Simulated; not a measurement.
# Ga2BN3 at 4 levels of theory: results, times and hardware

The system is a crystal of composition Ga2BN3. A run at the HSE06 level (6 atoms, 6×6×2 k mesh) needed 85 s, on 4 threads of an Intel Xeon at 2.5 GHz (Skylake/Cascade Lake). Every run below took under five minutes.

Cell: 6 atoms, space group P3m1, edges of 3.000, 3.000 and 7.365 Å, angles of 90°, 90° and 120°, 9.57 Å³ per atom. Single points with forces, stress and bands on a path, computed with an electronic-structure code. Settings: no spin polarisation. Each one ran with 4 threads of an Intel Xeon at 2.5 GHz (Skylake/Cascade Lake).

| Method | Basis | k mesh | Gap (eV) | Pressure (GPa) | Largest force (eV/Å) | Wall time | Notes |
| --- | --- | --- | --- | --- | --- | --- | --- |
| PBE | PAW, 420 eV | 12×12×4 | 2.71 | 5.9 | 0.261 | 9.5 s | also fields on a grid |
| r²SCAN | PAW, 500 eV | 12×12×4 | 3.12 | 0.0 | 0.003 | 14 s | also fields on a grid |
| HSE06 | PAW, 420 eV | 6×6×2 | 4.02 | −1.0 | 0.098 | 85 s |  |
| PBE0 | PAW, 420 eV | 6×6×2 | 4.75 | −1.1 | 0.088 | 78 s |  |

No ratio to PBE is drawn for r²SCAN, HSE06 or PBE0, since the runs differ in settings.

Starting cell: 6 atoms, space group P3m1, edges of 3.026, 3.026 and 7.433 Å, angles of 90°, 90° and 120°, 9.82 Å³ per atom. Relaxation of cell and atoms, run with an electronic-structure code. Settings: plane waves to 500 eV with PAW; a 12×12×4 k mesh; no spin polarisation. r²SCAN took 64 s on 4 threads of an Intel Xeon at 2.5 GHz (Skylake/Cascade Lake). Result: relaxed volume 9.57 Å³/atom, gap 3.12 eV.

The HSE06 run was launched with `dft run input.yaml --threads 4 --pin off --max-ram 6451MiB --backend cpu --events-out ev --progress --plain --runs-dir out`.

Times are wall-clock times, each measured once on a shared host, where other jobs can slow it. The times of the program are those of a development build of December 2026. Gaps are read on the k mesh, which can miss the band edges. The results hold for the settings shown, and need not be converged.
